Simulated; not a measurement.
The cost of calculations on C5H11BO

C5H11BO (SMILES BC1CCOC1C) has 18 atoms, and is taken here as neutral and with spin multiplicity 1. A run at the CCSD(T)/def2-SVP level (153 basis functions) took 2.4 min, on 2 threads of an Arm Neoverse N1.

Neighbour distances include: C–O 1.42 to 1.43 Å, C–C 1.52 to 1.58 Å, B–C 1.56 Å, C–H 1.10 to 1.11 Å. Single points, computed with an electronic-structure code. Each one ran with 2 threads of an Arm Neoverse N1.

Method   Basis                       Energy (hartree)  Correlation energy (hartree)  Wall time  Notes
MP2      def2-TZVPP (371 functions)  −296.55822        −1.18944                      38 s       7 frozen orbitals
CCSD(T)  def2-SVP (153 functions)    −296.11541        −1.07545                      2.4 min    7 frozen orbitals

No ratio is drawn from the two times, since the runs differ in settings.

Another geometry was used too. Neighbour distances include: C–O 1.42 Å, C–C 1.53 to 1.54 Å, B–C 1.57 Å, C–H 1.09 to 1.10 Å. Single point, run with an electronic-structure code. Settings: def2-SVP (153 functions); no search from other starts. r²SCAN-D4 took 7.5 s on 2 threads of an Arm Neoverse N1. Result: energy −296.78645 hartree, HOMO–LUMO gap 3.63 eV.

The CCSD(T)/def2-SVP run was launched with:
    dft run input.yaml --threads 2 --pin off --max-ram 5220MiB --events-out events.jsonl --progress --plain --runs-dir runs

Times are wall-clock times, each measured once on a shared host, where other jobs can slow it. The times of the program are those of a development build of December 2026. Unless noted, its times include a search for a lower state from other starts. The results hold for the settings shown, and need not be converged.
